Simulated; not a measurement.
Timings for Nb2O4: BLYP, RPA@PBE and more

Nb2O4 has 6 atoms, and is taken here with a charge of −1 and with spin multiplicity 2. A run at the RPA@PBE/def2-TZVPD level (240 basis functions) finished in 9.5 s, on 4 threads of an Intel Xeon at 2.6 GHz, building on an earlier run. Every run below took under ten seconds.

Neighbour distances: Nb–Nb 3.01 Å, Nb–O 1.73 to 2.09 Å, O–O 1.43 Å. Single points, computed with an electronic-structure code. Settings: unrestricted; no search from other starts. Each run used 4 threads of an Intel Xeon at 2.6 GHz.

Method     Basis                       Energy (hartree)  Correlation energy (hartree)  Wall time  Notes
BLYP-D4    def2-TZVPD (240 functions)  −415.05561        –                             6.0 s      core potential; started from an earlier run
revPBE-D4  def2-TZVPD (240 functions)  −415.13613        –                             4.8 s      core potential; started from an earlier run
r²SCAN-D4  def2-TZVPD (240 functions)  −415.02410        –                             9.5 s      core potential; started from an earlier run
HF         STO-3G (74 functions)       −7727.38325       –                             2.9 s
PBE0-D4    def2-TZVPD (240 functions)  −414.74600        –                             8.5 s      core potential; started from an earlier run
MP2        def2-TZVPD (240 functions)  −414.07723        −1.67742                      7.0 s      4 frozen orbitals; core potential; started from an earlier run
RPA@PBE    def2-TZVPD (240 functions)  −414.73170        −2.50195                      9.5 s      4 frozen orbitals; core potential; started from an earlier run

No ratio to BLYP-D4/def2-TZVPD is drawn for the higher levels, because of a start from an earlier run. The highest filled level lies above zero in at least one run, where the extra charge is then held only by the finite basis. ⟨S²⟩ of the unrestricted determinant reaches 2.67, against 0.75 for a pure spin state.

The RPA@PBE/def2-TZVPD run was launched with:
    dft run in.yaml --threads 4 --pin off --events-out ev --progress --plain --max-ram 4787MiB

Each time is the wall time of a single run on a host shared with other jobs, which makes it rough. The program was a development build of December 2026, and later builds may differ in speed. The results hold for the settings shown, and need not be converged.
